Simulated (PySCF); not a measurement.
# TbBr2 at 2 levels of theory: results, times and hardware

TbBr2 has 3 atoms, and is taken here with a charge of +1 and with spin multiplicity 1. A run at the TPSS level (97 basis functions) took 9.3 s in PySCF, on 2 threads of an Intel Xeon Platinum 8259CL (Cascade Lake), building on an earlier run. Every run below took under ten seconds.

Neighbour distances: Tb–Br 2.53 Å. Single points with forces, computed with PySCF 2.14.0. Settings: Tb lcecp-1-SVP with ECP54, Br def2-SVP (97 functions); density fitting; 8 f electrons in the core, outside the multiplicity; started from an earlier run. Hardware for each run: 2 threads of an Intel Xeon Platinum 8259CL (Cascade Lake).

| Method | Energy (hartree) | HOMO–LUMO gap (eV) | Wall time |
| --- | --- | --- | --- |
| BP86 | −5184.67856 | 3.34 | 7.9 s |
| TPSS | −5183.90486 | 3.44 | 9.3 s |

No ratio is drawn from the two times, because of a start from an earlier run.

The TPSS run was launched with `OMP_NUM_THREADS=2 python run.py`.

Each time is the wall time of a single run on a shared host, where other jobs can slow it. Results belong to these settings; their convergence is not shown here.
